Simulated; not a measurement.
The cost of calculations on C3H8Sn

C3H8Sn has 12 atoms, and is taken here with a charge of −1 and with spin multiplicity 2. A run at the PBE0-D4/def2-TZVPD level (239 basis functions) needed 20 s, on 4 threads of an Arm Neoverse V1, building on an earlier run. Every run below took under a minute.

Neighbour distances: Sn–C 2.20 Å, C–C 1.35 to 1.49 Å, Sn–H 1.73 Å, C–H 1.10 to 1.11 Å. Single points, computed with an electronic-structure code. Settings: def2-TZVPD (239 functions); unrestricted; no search from other starts; core potential; started from an earlier run. Each one ran with 4 threads of an Arm Neoverse V1.

Method     Energy (hartree)  Wall time
PBE-D4     −333.22983        6.5 s
r²SCAN-D4  −333.39657        25 s
PBE0-D4    −333.25137        20 s

No ratio to PBE-D4 is drawn for r²SCAN-D4 or PBE0-D4, because of a start from an earlier run. The highest filled level lies above zero in at least one run, where the extra charge is then held only by the finite basis.

The PBE0-D4 run was launched with:
    dft run in.yaml --threads 4 --pin off --events-out ev --progress --plain --max-ram 3916MiB

Times are wall-clock times, each measured once on a shared host, where other jobs can slow it. The program was a development build of December 2026, and later builds may differ in speed. The results hold for the settings shown, and need not be converged.
